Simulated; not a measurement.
# Timings for C2H9NOSi2: LDA and B3LYP

C2H9NOSi2 (SMILES NC1(O)C[SiH]1[SiH3]) has 15 atoms, and is taken here as neutral and with spin multiplicity 1. A geometry optimisation at the B3LYP-D4/STO-3G level (47 basis functions) finished in 2.6 min, on 1 thread of an Arm Neoverse V1. Every run below took under five minutes.

Neighbour distances at the start include: Si–Si 2.28 Å, Si–C 1.84 to 1.95 Å, C–O 1.43 Å, C–N 1.47 Å. Geometry optimisations, run with an electronic-structure code.

| Method | Basis | Energy (hartree) | Dipole (D) | Wall time | Hardware | Notes |
| --- | --- | --- | --- | --- | --- | --- |
| LDA | def2-SVP (137 functions) | −786.13129 | 2.17 | 1.7 min | 2 threads, Arm Neoverse N1 |  |
| B3LYP-D4 | STO-3G (47 functions) | −781.12900 | 0.70 | 2.6 min | 1 thread, Arm Neoverse V1 | unrestricted |

No cost ratio is given, since the runs differ in hardware and settings.

The B3LYP-D4/STO-3G run was launched with `dft run input.yaml --threads 1 --pin off --max-ram 2048MiB --backend cpu --events-out ev --progress --plain --runs-dir out`.

Times are wall-clock times, each measured once on a host shared with other jobs, which makes it rough. The times of the program are those of a development build of December 2026. Unless noted, its times include a search for a lower state from other starts. The results hold for the settings shown, and need not be converged.
